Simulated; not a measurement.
# What LDA and CCSD(T) cost for C3H7NOSi

C3H7NOSi has 13 atoms, and is taken here as neutral and with spin multiplicity 1. A run at the CCSD(T)/def2-TZVPP level (295 basis functions) needed 17 min, on 4 threads of an Arm Neoverse V1.

Neighbour distances include: Si–O 1.68 Å, Si–N 1.72 Å, Si–C 2.19 Å, C–O 1.39 Å. Single points, run with an electronic-structure code. Each run used 4 threads of an Arm Neoverse V1.

| Method | Basis | Energy (hartree) | Correlation energy (hartree) | HOMO–LUMO gap (eV) | Dipole (D) | Wall time | Notes |
| --- | --- | --- | --- | --- | --- | --- | --- |
| LDA | def2-TZVPP (295 functions) | −534.88927 | – | 3.13 | – | 1.7 s |  |
| revPBE-D4 | def2-TZVPP (295 functions) | −538.01845 | – | 3.26 | – | 3.0 s |  |
| B97M-V | def2-TZVPP (295 functions) | −538.02478 | – | 3.65 | – | 12 s |  |
| r²SCAN-D4 | def2-TZVPP (295 functions) | −537.96382 | – | 3.79 | 2.38 | 7.0 s | also forces |
| HSE06-D4 | def2-TZVPP (295 functions) | −537.70548 | – | 4.45 | – | 4.6 s |  |
| PBE0-D4 | def2-TZVPP (295 functions) | −537.72562 | – | 5.22 | – | 4.0 s |  |
| ωB97X-V | def2-TZVPP (295 functions) | −538.00413 | – | 9.53 | – | 11 s |  |
| B2PLYP | def2-TZVPP (295 functions) | −537.80617 | – | – | – | 8.5 s | 10 frozen orbitals |
| MP2 | def2-QZVPP (565 functions) | −537.19419 | −1.11848 | – | – | 44 s | 10 frozen orbitals |
| RPA@PBE | def2-TZVPP (295 functions) | −537.67771 | −1.69308 | – | – | 8.5 s | 10 frozen orbitals |
| CCSD(T) | def2-TZVPP (295 functions) | −537.18449 | −1.12962 | – | – | 17 min | 10 frozen orbitals |

On like hardware and at like settings, B2PLYP/def2-TZVPP took about 5.0 times as long as LDA/def2-TZVPP, RPA@PBE/def2-TZVPP about 5.0 times and CCSD(T)/def2-TZVPP about 590 times. No ratio to LDA/def2-TZVPP is drawn for r²SCAN-D4/def2-TZVPP or MP2/def2-QZVPP, since the runs differ in settings.

The CCSD(T)/def2-TZVPP run was launched with `dft run in.yaml --threads 4 --pin off --events-out ev --progress --plain --max-ram 10444MiB`.

Times are wall-clock times, each measured once on a shared host, where other jobs can slow it. The times of the program are those of a development build of December 2026. Unless noted, its times include a search for a lower state from other starts. The results hold for the settings shown, and need not be converged.
